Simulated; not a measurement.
# The cost of calculations on TiH4SeO3

TiH4SeO3 has 9 atoms, and is taken here as neutral and with spin multiplicity 3, which need not be its ground state. A run at the PBE0/def2-SVPD level (176 basis functions) took 40 s, on 2 threads of an AMD EPYC 7B13 (Zen 3). Every run below took under a minute.

Neighbour distances: Ti–Se 2.46 Å, Ti–O 1.76 to 1.77 Å, Se–H 1.47 Å, O–H 0.96 Å. Single point, run with an electronic-structure code. Settings: def2-SVPD (176 functions); unrestricted. PBE0 took 40 s on 2 threads of an AMD EPYC 7B13 (Zen 3). Result: energy −3477.90650 hartree.

Another geometry was used too. Neighbour distances: Ti–Se 2.46 Å, Ti–O 1.78 to 1.79 Å, Se–H 1.47 Å, O–H 0.96 to 0.97 Å. Single point, run with an electronic-structure code. Settings: def2-SVP (125 functions); unrestricted; no search from other starts. r²SCAN-D4 took 14 s on 2 threads of an AMD EPYC 7B13 (Zen 3). Result: energy −3478.46131 hartree.

The PBE0/def2-SVPD run was launched with `dft run input.yaml --threads 2 --pin off --max-ram 5220MiB --events-out events.jsonl --progress --plain --runs-dir runs`.

Times are wall-clock times, each measured once on a shared host, where other jobs can slow it. The program was a development build of December 2026, and later builds may differ in speed. Unless noted, its times include a search for a lower state from other starts. The results hold for the settings shown, and need not be converged.
